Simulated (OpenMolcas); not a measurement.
# AlHClF at 7 levels of theory: results, times and hardware

AlHClF (SMILES [F][AlH][Cl]) has 4 atoms, and is taken here as neutral and with spin multiplicity 3, which need not be its ground state. A run at the B3LYP/STO-3G level (24 basis functions) took 14 s in OpenMolcas, on 1 thread of an Intel Xeon Platinum 8259CL (Cascade Lake). Every run below took under a minute.

Neighbour distances: Al–Cl 2.02 Å, Al–F 1.65 Å, Al–H 1.51 Å. Single points, computed with OpenMolcas 26.06. Settings: STO-3G (24 functions); unrestricted. Hardware for each run: 1 thread of an Intel Xeon Platinum 8259CL (Cascade Lake).

| Method | Energy (hartree) | Dipole (D) | Wall time |
| --- | --- | --- | --- |
| PBE | −793.07032 | 2.37 | 14 s |
| SVWN5 | −790.25422 | 2.33 | 12 s |
| r²SCAN | −793.45973 | 2.56 | 25 s |
| HF | −792.05206 | 5.88 | 3.3 s |
| B3LYP | −793.50203 | 2.81 | 14 s |
| M06-2X | −793.52984 | 3.56 | 22 s |
| PBE0 | −793.18391 | 3.08 | 13 s |

With matching settings and hardware, r²SCAN took about 1.8 times as long as PBE, and PBE0 about as long.

The B3LYP run was launched with `pymolcas mol.inp > mol.log`.

Each time is the wall time of a single run on a host shared with other jobs, which makes it rough. Results belong to these settings; their convergence is not shown here.
